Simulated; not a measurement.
# What r²SCAN and CCSD(T) cost for C2H8ClNSi2

C2H8ClNSi2 (SMILES C=C[SiH](Cl)N[SiH3]) has 14 atoms, and is taken here as neutral and with spin multiplicity 1. A run at the CCSD(T)/def2-SVP level (136 basis functions) took 60 s, on 2 threads of an AMD EPYC (Zen 3).

Neighbour distances include: Si–Cl 2.09 Å, Si–N 1.73 to 1.75 Å, Si–C 1.86 Å, C–C 1.34 Å. Single points, computed with an electronic-structure code. Each one ran with 2 threads of an AMD EPYC (Zen 3).

| Method | Basis | Energy (hartree) | Correlation energy (hartree) | Wall time | Notes |
| --- | --- | --- | --- | --- | --- |
| MP2 | def2-TZVPP (331 functions) | −1173.36391 | −0.96721 | 38 s | 18 frozen orbitals |
| CCSD(T) | def2-SVP (136 functions) | −1172.73145 | −0.85782 | 60 s | 18 frozen orbitals |

No cost ratio is given, since the runs differ in settings.

Another geometry was used too. Neighbour distances include: Si–Cl 2.02 Å, Si–N 1.73 to 1.74 Å, Si–C 1.88 Å, C–C 1.32 Å. Single point, run with an electronic-structure code. Settings: def2-SVP (136 functions); no search from other starts. r²SCAN-D4 took 7.5 s on 2 threads of an AMD EPYC (Zen 3). Result: energy −1174.44567 hartree, HOMO–LUMO gap 5.04 eV.

The CCSD(T)/def2-SVP run was launched with `dft run input.yaml --threads 2 --pin off --max-ram 5220MiB --events-out events.jsonl --progress --plain --runs-dir runs`.

Each time is the wall time of a single run on a shared host, where other jobs can slow it. The program was a development build of December 2026, and later builds may differ in speed. Unless noted, its times include a search for a lower state from other starts. The results hold for the settings shown, and need not be converged.
